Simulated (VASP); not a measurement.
# AcN: results and run times by method

The system is a crystal of composition AcN. A run at the r²SCAN level (4 atoms, 10×10×6 k mesh) needed 10 min in VASP, with 1 MPI rank on an Intel Xeon.

Cell: 4 atoms, space group P6_3/mmc, edges of 3.798, 3.798 and 6.673 Å, angles of 90°, 90° and 120°, 20.85 Å³ per atom. Single points with forces and stress, computed with VASP 6.6.1. Settings: a 10×10×6 k mesh; no spin polarisation. Each one ran with 1 MPI rank on an Intel Xeon.

| Method | Basis | Gap (eV) | Pressure (GPa) | Wall time |
| --- | --- | --- | --- | --- |
| LDA | PAW (Ac, N), 600 eV | none | −6.0 | 94 s |
| PBEsol | PAW (Ac, N), 600 eV | none | −3.9 | 2.1 min |
| r²SCAN | PAW (Ac, N), 800 eV | 0.32 | −0.5 | 10 min |

No ratio to LDA is drawn for r²SCAN, since the runs differ in settings. The time of r²SCAN includes a first step with PBE, which took 2.7 min.

Each step of the r²SCAN run was launched with `mpirun -np 1 vasp_std > vasp.out`.

Times are wall-clock times, each measured once on a shared host, where other jobs can slow it. Gaps are read on the k mesh, which can miss the band edges. Results belong to these settings; their convergence is not shown here.
